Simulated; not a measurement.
# Timings for CH3O2: PBE, CCSD(T) and more

CH3O2 has 6 atoms, and is taken here with a charge of −1 and with spin multiplicity 1. A run at the CCSD(T)/def2-TZVPPD level (168 basis functions) finished in 26 s, on 2 threads of an Arm Neoverse V1. Every run below took under a minute.

Neighbour distances: C–O 1.30 to 1.50 Å, O–H 0.96 Å, C–H 1.13 Å. Single points, computed with an electronic-structure code. Each one ran with 2 threads of an Arm Neoverse V1.

| Method | Basis | Energy (hartree) | Correlation energy (hartree) | HOMO–LUMO gap (eV) | Wall time | Notes |
| --- | --- | --- | --- | --- | --- | --- |
| PBE-D4 | def2-TZVPPD (168 functions) | −190.24139 | – | – | 1.1 s |  |
| revPBE-D4 | def2-TZVPPD (168 functions) | −190.39957 | – | – | 1.2 s |  |
| B97M-V | def2-TZVPPD (168 functions) | −190.39230 | – | – | 6.0 s |  |
| r²SCAN-D4 | def2-TZVPPD (168 functions) | −190.34396 | – | – | 2.6 s |  |
| HF | STO-3G (18 functions) | −186.57240 | – | – | 0.10 s |  |
| HSE06-D4 | def2-TZVPPD (168 functions) | −190.22495 | – | – | 1.7 s |  |
| PBE0-D4 | def2-TZVPPD (168 functions) | −190.23418 | – | 4.48 | 1.4 s |  |
| ωB97M-V | def2-TZVPPD (168 functions) | −190.37613 | – | – | 5.5 s |  |
| B2PLYP | def2-TZVPPD (168 functions) | −190.31125 | – | – | 2.9 s | 3 frozen orbitals |
| MP2 | def2-QZVPPD (294 functions) | −190.12324 | −0.73160 | – | 8.0 s | 3 frozen orbitals |
| CCSD(T) | def2-TZVPPD (168 functions) | −190.10212 | −0.71824 | – | 26 s | 3 frozen orbitals |

With matching settings and hardware, ωB97M-V/def2-TZVPPD took about 4.8 times as long as PBE-D4/def2-TZVPPD, B2PLYP/def2-TZVPPD about 2.5 times and CCSD(T)/def2-TZVPPD about 23 times. No ratio to PBE-D4/def2-TZVPPD is drawn for MP2/def2-QZVPPD, since the runs differ in settings. The highest filled level lies above zero in at least one run, where the extra charge is then held only by the finite basis.

The CCSD(T)/def2-TZVPPD run was launched with `dft run in.yaml --threads 2 --pin off --events-out ev --progress --plain --max-ram 5222MiB`.

Each time is the wall time of a single run on a host shared with other jobs, which makes it rough. The times of the program are those of a development build of December 2026. Unless noted, its times include a search for a lower state from other starts. The results hold for the settings shown, and need not be converged.
